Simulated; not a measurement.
# BSiH3OCl at 6 levels of theory: results, times and hardware

BSiH3OCl (SMILES B[Si+](O)Cl) has 7 atoms, and is taken here with a charge of +1 and with spin multiplicity 1. A run at the CCSD(T)/def2-TZVPP level (188 basis functions) finished in 44 s, on 2 threads of an Intel Xeon Platinum 8259CL (Cascade Lake). Every run below took under a minute.

Neighbour distances include: Si–Cl 1.97 Å, Si–O 1.57 Å, B–Si 2.01 Å, O–H 0.96 Å. Single points, computed with an electronic-structure code. Settings: def2-TZVPP (188 functions). Each one ran with 2 threads of an Intel Xeon Platinum 8259CL (Cascade Lake).
- PBE-D4: 3.1 s; energy −850.94107 hartree
- r²SCAN-D4: 6.0 s; energy −851.28793 hartree
- B3LYP-D4: 5.5 s; energy −851.44860 hartree
- PBE0-D4: 4.2 s; energy −851.01108 hartree, HOMO–LUMO gap 6.73 eV
- ωB97M-V: 11 s; energy −851.32171 hartree
- CCSD(T) (12 frozen orbitals): 44 s; energy −850.26683 hartree, correlation energy −0.67468 hartree

On like hardware and at like settings, r²SCAN-D4 took about 2.0 times as long as PBE-D4, ωB97M-V about 3.6 times and CCSD(T) about 14 times.

The CCSD(T) run was launched with `dft run in.yaml --threads 2 --pin off --events-out ev --progress --plain --max-ram 4352MiB`.

Times are wall-clock times, each measured once on a shared host, where other jobs can slow it. The program was a development build of December 2026, and later builds may differ in speed. Unless noted, its times include a search for a lower state from other starts. The results hold for the settings shown, and need not be converged.
